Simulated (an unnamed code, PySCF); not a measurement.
# C4H7ClSSi at 4 levels of theory: results, times and hardware

C4H7ClSSi (SMILES S=C1C[SiH2]C(Cl)C1) has 14 atoms, and is taken here as neutral and with spin multiplicity 1. A run at the CCSD(T)/def2-SVP level (145 basis functions) took 25 s in the unnamed code, on 4 threads of an Arm Neoverse V2.

Neighbour distances include: C–Cl 1.80 Å, C–S 1.62 Å, Si–C 1.91 to 1.92 Å, C–C 1.51 to 1.53 Å. Single points, computed with the unnamed code. Hardware for each run: 4 threads of an Arm Neoverse V2.

| Method | Basis | Energy (hartree) | Correlation energy (hartree) | Wall time | Notes |
| --- | --- | --- | --- | --- | --- |
| MP2 | def2-TZVPP (348 functions) | −1302.72513 | −1.14410 | 12 s | 19 frozen orbitals |
| CCSD(T) | def2-SVP (145 functions) | −1302.02417 | −1.01269 | 25 s | 19 frozen orbitals |

No cost ratio is given, since the runs differ in settings.

Another geometry was used too. Neighbour distances include: C–Cl 1.80 Å, C–S 1.62 Å, Si–C 1.91 to 1.93 Å, C–C 1.49 to 1.53 Å. NMR calculation with field gradients and a triplet excitation, computed with PySCF 2.14.0 (with in-house routines). Settings: pcSseg-1 (175 functions); density fitting; PBE0. Result: mean C shielding 80.3 ppm, mean H shielding 27.97 ppm, HOMO–LUMO gap 4.26 eV.

Another geometry was used too. Neighbour distances include: C–Cl 1.80 Å, C–S 1.62 Å, Si–C 1.91 to 1.92 Å, C–C 1.49 to 1.53 Å. Single point, computed with the unnamed code. Settings: def2-SVP (145 functions); no search from other starts. r²SCAN-D4 took 2.4 s on 4 threads of an Arm Neoverse V2. Result: energy −1303.85959 hartree.

The CCSD(T)/def2-SVP run was launched with `dft run input.yaml --threads 4 --pin off --max-ram 7830MiB --events-out events.jsonl --progress --plain --runs-dir runs`.

Each time is the wall time of a single run on a shared host, where other jobs can slow it. The unnamed code was a development build of December 2026, and later builds may differ in speed. Unless noted, its times include a search for a lower state from other starts. Results belong to these settings; their convergence is not shown here.
